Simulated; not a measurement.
# How long does PBE0 take for AlBN2H4?

AlBN2H4 has 8 atoms, and is taken here as neutral and with spin multiplicity 3, which need not be its ground state. A run at the PBE0/def2-TZVPD level (190 basis functions) finished in 28 s, on 1 thread of an Intel Xeon at 2.5 GHz (Skylake/Cascade Lake).

Neighbour distances include: Al–N 1.80 Å, Al–B 2.24 Å, B–N 1.45 Å, Al–H 1.58 Å. Single point, computed with an electronic-structure code. Settings: def2-TZVPD (190 functions); unrestricted. PBE0 took 28 s on 1 thread of an Intel Xeon at 2.5 GHz (Skylake/Cascade Lake). Result: energy −378.92086 hartree.

Another geometry was used too. Neighbour distances include: Al–N 1.80 to 1.81 Å, Al–B 2.22 Å, B–N 1.45 Å, Al–H 1.52 Å. Single point, run with an electronic-structure code. Settings: def2-SVP (80 functions); unrestricted; no search from other starts. r²SCAN-D4 took 9.3 s on 1 thread of an Intel Xeon at 2.5 GHz (Skylake/Cascade Lake). Result: energy −378.85863 hartree.

The PBE0/def2-TZVPD run was launched with `dft run input.yaml --threads 1 --pin off --max-ram 2610MiB --events-out events.jsonl --progress --plain --runs-dir runs`.

Times are wall-clock times, each measured once on a shared host, where other jobs can slow it. The program was a development build of December 2026, and later builds may differ in speed. Unless noted, its times include a search for a lower state from other starts. The results hold for the settings shown, and need not be converged.
